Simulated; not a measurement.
# The cost of calculations on La3RuO7

The system is a periodic cell of composition La3RuO7. A relaxation of cell and atoms at the r²SCAN level (22 atoms, 4×4×4 k mesh) needed 1.8 min, on 6 threads of an Intel Xeon 6975P-C (Granite Rapids).

Starting cell: 22 atoms, space group Cmcm, edges of 6.733, 6.733 and 7.608 Å, angles of 90°, 90° and 67.3°, 14.46 Å³ per atom. Relaxation of cell and atoms, computed with an electronic-structure code. Settings: plane waves to 500 eV with PAW (an earlier set); a 4×4×4 k mesh; no spin polarisation. r²SCAN took 1.8 min on 6 threads of an Intel Xeon 6975P-C (Granite Rapids). Result: relaxed volume 14.39 Å³/atom, no gap.

Starting cell: 22 atoms, space group Cmcm, edges of 6.721, 6.721 and 7.625 Å, angles of 90°, 90° and 67°, 14.41 Å³ per atom. Relaxation of cell and atoms, computed with an electronic-structure code. Further output: populations. Settings: plane waves to 420 eV with PAW; a 6×6×4 k mesh; spin-polarised. PBE took 16 min on 4 threads of an Arm Neoverse V2. Result: relaxed volume 14.74 Å³/atom, gap 0.48 eV.

The r²SCAN run was launched with `dft run input.yaml --threads 6 --pin off --max-ram 14336MiB --backend cpu --events-out ev --progress --plain --runs-dir out`.

Each time is the wall time of a single run on a shared host, where other jobs can slow it. The program was a development build of December 2026, and later builds may differ in speed. With spin, its times can include a search for a lower state. Gaps are read on the k mesh, which can miss the band edges. Results belong to these settings; their convergence is not shown here.
